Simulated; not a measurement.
# Timings for GePNH6O: MP2 and CCSD(T)

GePNH6O (SMILES [NH3+][Ge-]([OH])[PH2]) has 10 atoms, and is taken here as neutral and with spin multiplicity 1. A run at the CCSD(T)/def2-SVP level (108 basis functions) took 13 s, on 2 threads of an Arm Neoverse V1. Every run below took under a minute.

Neighbour distances include: Ge–P 2.44 Å, Ge–O 1.86 Å, Ge–N 2.27 Å, P–H 1.43 Å. Single points, computed with an electronic-structure code. Each one ran with 2 threads of an Arm Neoverse V1.

| Method | Basis | Energy (hartree) | Correlation energy (hartree) | Wall time | Notes |
| --- | --- | --- | --- | --- | --- |
| MP2 | def2-TZVPP (236 functions) | −2549.88905 | −0.87793 | 7.2 s | 16 frozen orbitals |
| CCSD(T) | def2-SVP (108 functions) | −2549.23644 | −0.77579 | 13 s | 16 frozen orbitals |

No ratio is drawn from the two times, since the runs differ in settings.

The CCSD(T)/def2-SVP run was launched with `dft run input.yaml --threads 2 --pin off --max-ram 4350MiB --events-out events.jsonl --progress --plain --runs-dir runs`.

Times are wall-clock times, each measured once on a shared host, where other jobs can slow it. The program was a development build of December 2026, and later builds may differ in speed. Unless noted, its times include a search for a lower state from other starts. The results hold for the settings shown, and need not be converged.
